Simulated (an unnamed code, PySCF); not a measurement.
# What r²SCAN and CCSD(T) cost for C6H9Br

C6H9Br (SMILES C=C1CCCC1Br) has 16 atoms, and is taken here as neutral and with spin multiplicity 1. A run at the CCSD(T)/def2-SVP level (161 basis functions) needed 63 s in the unnamed code, on 4 threads of an Arm Neoverse V1.

Neighbour distances: C–Br 2.02 Å, C–C 1.34 to 1.54 Å, C–H 1.09 to 1.11 Å. Single points, run with the unnamed code. Hardware for each run: 4 threads of an Arm Neoverse V1.
- MP2 (def2-TZVPP, 360 functions; 15 frozen orbitals): 14 s; energy −2806.20903 hartree, correlation energy −1.27901 hartree
- CCSD(T) (def2-SVP, 161 functions; 15 frozen orbitals): 63 s; energy −2805.51863 hartree, correlation energy −1.15592 hartree

No ratio is drawn from the two times, since the runs differ in settings.

Another geometry was used too. Neighbour distances: C–Br 1.99 Å, C–C 1.32 to 1.53 Å, C–H 1.08 to 1.09 Å. TDDFT calculation with polarisability, computed with PySCF 2.14.0 (with in-house routines). Settings: def2-SVPD (233 functions); density fitting; PBE0 (6 singlets and 2 triplets). Result: lowest singlet excitation 5.14 eV, HOMO–LUMO gap 6.18 eV.

Neighbour distances: C–Br 1.99 Å, C–C 1.32 to 1.53 Å, C–H 1.08 to 1.09 Å. Single point, run with the unnamed code. Settings: def2-SVP (161 functions); no search from other starts. r²SCAN-D4 took 2.5 s on 4 threads of an Arm Neoverse V1. Result: energy −2807.56374 hartree.

The CCSD(T)/def2-SVP run was launched with `dft run input.yaml --threads 4 --pin off --max-ram 7830MiB --events-out events.jsonl --progress --plain --runs-dir runs`.

Each time is the wall time of a single run on a shared host, where other jobs can slow it. The unnamed code was a development build of December 2026, and later builds may differ in speed. Unless noted, its times include a search for a lower state from other starts. Results belong to these settings; their convergence is not shown here.
